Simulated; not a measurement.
C2H7AlBF: results and run times by method

C2H7AlBF (SMILES FBC[CH2][AlH2]) has 12 atoms, and is taken here as neutral and with spin multiplicity 1. A run at the CCSD(T)/def2-TZVPP level (264 basis functions) took 3.0 min, on 4 threads of an Arm Neoverse V1. Every run below took under five minutes.

Neighbour distances include: Al–C 1.94 Å, B–F 1.33 Å, C–C 1.58 Å, B–C 1.55 Å. Single points, computed with an electronic-structure code. Each one ran with 4 threads of an Arm Neoverse V1.

Method     Basis                       Energy (hartree)  Correlation energy (hartree)  HOMO–LUMO gap (eV)  Dipole (D)  Wall time  Notes
PBE-D4     def2-TZVPP (264 functions)  −447.27627        –                             4.21                0.91        2.8 s      also forces
r²SCAN-D4  def2-TZVPP (264 functions)  −447.52943        –                             4.77                0.95        5.5 s      also forces
B3LYP-D4   def2-TZVPP (264 functions)  −447.71574        –                             5.77                1.02        5.0 s      also forces
PBE0-D4    def2-TZVPP (264 functions)  −447.32296        –                             6.18                –           3.2 s
ωB97X-V    def2-TZVPP (264 functions)  −447.56502        –                             10.38               –           8.0 s
B2PLYP     def2-TZVPP (264 functions)  −447.39154        –                             –                   –           6.0 s      9 frozen orbitals
MP2        def2-QZVPP (508 functions)  −446.83255        −0.83989                      –                   –           25 s       9 frozen orbitals
CCSD(T)    def2-TZVPP (264 functions)  −446.83253        −0.85651                      –                   –           3.0 min    9 frozen orbitals

On like hardware and at like settings, r²SCAN-D4/def2-TZVPP took about 2.0 times as long as PBE-D4/def2-TZVPP, and B3LYP-D4/def2-TZVPP about 1.8 times. No ratio to PBE-D4/def2-TZVPP is drawn for the other higher levels, since the runs differ in settings.

The CCSD(T)/def2-TZVPP run was launched with:
    dft run in.yaml --threads 4 --pin off --events-out ev --progress --plain --max-ram 10444MiB

Each time is the wall time of a single run on a shared host, where other jobs can slow it. The times of the program are those of a development build of December 2026. Unless noted, its times include a search for a lower state from other starts. The results hold for the settings shown, and need not be converged.
